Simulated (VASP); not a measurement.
# PtSn2 at 2 levels of theory: results, times and hardware

The system is a crystal of composition PtSn2. A run at the r²SCAN level (6 atoms, 5×5×5 k mesh) needed 6.1 min in VASP, with 1 MPI rank on an Intel Xeon.

Cell: 6 atoms, space group Fddd, edges of 5.221, 5.479 and 5.236 Å, angles of 103.7°, 60.1° and 118.5°, 19.03 Å³ per atom. Single points with forces and stress, computed with VASP 6.6.1. Settings: a 5×5×5 k mesh; no spin polarisation. Hardware for each run: 1 MPI rank on an Intel Xeon.

| Method | Basis | Gap (eV) | Pressure (GPa) | Largest force (eV/Å) | Wall time |
| --- | --- | --- | --- | --- | --- |
| revPBE | PAW (Pt, Sn_d), 500 eV | none | 20.8 | 0.310 | 1.8 min |
| r²SCAN | PAW (Pt, Sn_d), 550 eV | none | 15.9 | 0.341 | 6.1 min |

No cost ratio is given, since the runs differ in settings. The time of r²SCAN includes a first step with PBE, which took 1.8 min.

Each step of the r²SCAN run was launched with `mpirun -np 1 vasp_std > vasp.out`.

Times are wall-clock times, each measured once on a host shared with other jobs, which makes it rough. Results belong to these settings; their convergence is not shown here.
